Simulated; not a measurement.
# What PBE and r²SCAN cost for V3Ir

The system is a crystal of composition V3Ir. A relaxation of cell and atoms at the r²SCAN level (8 atoms, 8×8×8 k mesh) took 2.1 min, on 1 thread of an Arm Neoverse V2. Every run below took under five minutes.

Starting cell: 8 atoms, space group Pm-3n, edges of 4.763 Å, angles of 90°, 13.50 Å³ per atom. Relaxations of cell and atoms, computed with an electronic-structure code. Settings: an 8×8×8 k mesh; no spin polarisation. Each one ran with 1 thread of an Arm Neoverse V2.

| Method | Basis | Relaxed volume (Å³/atom) | Gap (eV) | Wall time |
| --- | --- | --- | --- | --- |
| PBE | PAW, 420 eV | 13.67 | none | 49 s |
| r²SCAN | PAW, 500 eV | 13.45 | none | 2.1 min |

No ratio is drawn from the two times, since the runs differ in settings.

The r²SCAN run was launched with `dft run input.yaml --threads 1 --pin off --max-ram 2560MiB --backend cpu --events-out ev --progress --plain --runs-dir out`.

Times are wall-clock times, each measured once on a shared host, where other jobs can slow it. The program was a development build of December 2026, and later builds may differ in speed. The results hold for the settings shown, and need not be converged.
